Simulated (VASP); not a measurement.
# How long does r²SCAN take for Y2Zn3N4?

The system is a crystal of composition Y2Zn3N4. A run at the r²SCAN level (18 atoms, 5×5×5 k mesh) took 21 min in VASP, with 4 MPI ranks on an AMD EPYC 9R14 (Zen 4).

Cell: 18 atoms, space group C2/c, edges of 6.823, 6.823 and 6.346 Å, angles of 91.5°, 91.5° and 63.5°, 14.68 Å³ per atom. Single points with forces, stress and field gradients, computed with VASP 6.6.1. Settings: a 5×5×5 k mesh; no spin polarisation.

| Method | Basis | Gap (eV) | Pressure (GPa) | Largest force (eV/Å) | Wall time | Hardware |
| --- | --- | --- | --- | --- | --- | --- |
| PBE | PAW (N, Y_sv, Zn), 520 eV | 1.35 | −1.1 | 0.050 | 33 min | 1 MPI rank, Intel Xeon 6975P-C (Granite Rapids) |
| r²SCAN | PAW (N, Y_sv, Zn), 580 eV | 1.64 | −3.6 | 0.244 | 21 min | 4 MPI ranks, AMD EPYC 9R14 (Zen 4) |

No cost ratio is given, since the runs differ in hardware and settings. The time of r²SCAN includes a first step with PBE, which took 5.2 min.

Each step of the r²SCAN run was launched with `mpirun -np 4 vasp_std > vasp.out`.

Each time is the wall time of a single run on a host shared with other jobs, which makes it rough. Gaps are read on the k mesh, which can miss the band edges. Results belong to these settings; their convergence is not shown here.
